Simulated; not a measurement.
# How long does HSE06 take for BaCaI4?

The system is a crystal of composition BaCaI4. A run at the HSE06 level (6 atoms, 4×2×4 k mesh) took 4.1 min, on 4 threads of an Arm Neoverse V1.

Cell: 6 atoms, space group P4/mmm, edges of 5.677, 8.131 and 5.681 Å, angles of 90°, 43.70 Å³ per atom. Single points with forces and stress, run with an electronic-structure code. Settings: no spin polarisation.

| Method | Basis | k mesh | Gap (eV) | Pressure (GPa) | Largest force (eV/Å) | Wall time | Hardware | Notes |
| --- | --- | --- | --- | --- | --- | --- | --- | --- |
| PBE | PAW, 420 eV | 4×2×4 | 2.71 | 0.2 | 0.001 | 12 s | 4 threads, Arm Neoverse N1 | also fields on a grid |
| r²SCAN | PAW, 500 eV | 4×4×4 | 3.10 | 0.0 | 0.003 | 29 s | 4 threads, Arm Neoverse V1 | also bands on a path and fields on a grid |
| HSE06 | PAW, 420 eV | 4×2×4 | 3.57 | −0.1 | 0.006 | 4.1 min | 4 threads, Arm Neoverse V1 | also bands on a path and fields on a grid |
| LC-ωPBE | PAW, 420 eV | 4×2×4 | 8.20 | −0.3 | 0.020 | 3.4 min | 4 threads, Arm Neoverse V1 | also fields on a grid |
| PBE0 | PAW, 420 eV | 4×2×4 | 4.26 | −0.1 | 0.009 | 4.2 min | 4 threads, Arm Neoverse V1 | also bands on a path |

No ratio to PBE is drawn for the higher levels, since the runs differ in hardware or settings. The gap is 0.86 eV wider with HSE06 than with PBE.

Starting cell: 6 atoms, edges of 5.687, 8.150 and 5.693 Å, angles of 90°, 43.98 Å³ per atom. Relaxations of cell and atoms, run with an electronic-structure code. Settings: a 4×4×4 k mesh; no spin polarisation. Each run used 4 threads of an Arm Neoverse V1.

| Method | Basis | Relaxed volume (Å³/atom) | Gap (eV) | Wall time |
| --- | --- | --- | --- | --- |
| LDA | PAW, 420 eV | 39.60 | 2.26 | 40 s |
| r²SCAN | PAW, 500 eV | 43.70 | 3.10 | 69 s |

No ratio is drawn from the two times, since the runs differ in settings.

The HSE06 run was launched with `dft run input.yaml --threads 4 --pin off --max-ram 5529MiB --backend cpu --events-out ev --progress --plain --runs-dir out`.

Times are wall-clock times, each measured once on a host shared with other jobs, which makes it rough. The times of the program are those of a development build of December 2026. Gaps are read on the k mesh, which can miss the band edges. Results belong to these settings; their convergence is not shown here.
